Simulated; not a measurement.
# What PBEsol and HSE06 cost for MgSi71N96

The system is a supercell of composition MgSi71N96. A run at the HSE06 level (168 atoms, 1×1×1 shifted k mesh) took 3.8 min, on one NVIDIA GB300 GPU and 8 threads of an Arm Neoverse V2.

Cell: 168 atoms, edges of 15.249, 15.249 and 8.731 Å, angles of 90°, 90° and 120°, 10.47 Å³ per atom. Single point with forces, populations and analysis of states, computed with an electronic-structure code. Settings: plane waves to 420 eV with PAW; a 1×1×1 shifted k mesh; spin-polarised; symmetry off. HSE06 took 3.8 min on one NVIDIA GB300 GPU and 8 threads of an Arm Neoverse V2. Result: gap 0.43 eV, largest force 1.468 eV/Å, net moment 2.00 μB.

At one k point in this cell, the results of HSE06 may be off. The forces show that the atoms are well away from equilibrium.

Starting cell: 168 atoms, edges of 15.249, 15.249 and 8.731 Å, angles of 90°, 90° and 120°, 10.47 Å³ per atom. Its atoms' positions may differ from those above. Relaxation of the atoms, computed with an electronic-structure code. Further output: populations. Settings: plane waves to 420 eV with PAW; a 1×1×1 shifted k mesh; spin-polarised; symmetry off. PBEsol took 38 s on one NVIDIA GB300 GPU and 8 threads of an Arm Neoverse V2. Result: gap 0.12 eV, net moment 2.00 μB.

The HSE06 run was launched with `dft run in.yaml --threads 8 --pin off --max-ram 118750MiB --runs-dir r --events-out ev --progress --plain --backend cuda --devices 0,`.

Times are wall-clock times, each measured once on a shared host, where other jobs can slow it. Other jobs may have used the GPU too. The times of the program are those of a development build of December 2026. With spin, its times can include a search for a lower state. Gaps lie between the cell's highest filled and lowest empty level on the k mesh. The 1×1×1 mesh is coarse, and a denser one would cost more. The results hold for the settings shown, and need not be converged.
